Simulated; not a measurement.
What PBE and CCSD(T) cost for HSO

HSO has 3 atoms, and is taken here as neutral and with spin multiplicity 2. A run at the CCSD(T)/def2-QZVPP level (157 basis functions) took 12 s, on 4 threads of an Arm Neoverse V1.

Neighbour distances: S–O 1.50 Å, S–H 1.37 Å. Single points, computed with an electronic-structure code. Settings: unrestricted.

Method   Basis                       Energy (hartree)  Correlation energy (hartree)  Wall time  Hardware                                            Notes
BLYP     def2-QZVPP (157 functions)  −474.03006        –                             2.6 s      1 thread, Arm Neoverse V1
PBE      def2-QZVPP (157 functions)  −473.78805        –                             2.8 s      1 thread, Arm Neoverse V1
B97M-V   def2-QZVPP (157 functions)  −473.89987        –                             9.5 s      1 thread, Arm Neoverse V1
r²SCAN   def2-QZVPP (157 functions)  −473.96784        –                             5.0 s      1 thread, Arm Neoverse V1
HF       def2-QZVPP (157 functions)  −472.99023        –                             2.7 s      1 thread, Arm Neoverse V1
B3LYP    def2-QZVPP (157 functions)  −474.04982        –                             3.2 s      1 thread, Arm Neoverse V1
PBE0     def2-QZVPP (157 functions)  −473.80993        –                             3.3 s      1 thread, Arm Neoverse V1
ωB97M-V  def2-QZVPP (157 functions)  −473.98149        –                             10 s       1 thread, Arm Neoverse V1
B2PLYP   def2-QZVPP (157 functions)  −473.86407        –                             7.0 s      1 thread, Arm Neoverse V1                           6 frozen orbitals
CCSD(T)  def2-TZVPP (87 functions)   −473.40605        −0.43212                      3.1 s      1 × NVIDIA H100 + 2 threads, AMD EPYC 7R13 (Zen 3)  6 frozen orbitals
CCSD(T)  def2-QZVPP (157 functions)  −473.45536        −0.46512                      12 s       4 threads, Arm Neoverse V1                          6 frozen orbitals

No ratio to PBE/def2-QZVPP is drawn for the higher levels, because of different hardware or settings or searches for a lower state.

The CCSD(T)/def2-QZVPP run was launched with:
    dft run in.yaml --threads 4 --pin off --events-out ev --progress --plain --max-ram 9574MiB

Each time is the wall time of a single run on a shared host, where other jobs can slow it. Other jobs may have used the GPU too. The program was a development build of December 2026, and later builds may differ in speed. Unless noted, its times include a search for a lower state from other starts. Results belong to these settings; their convergence is not shown here.
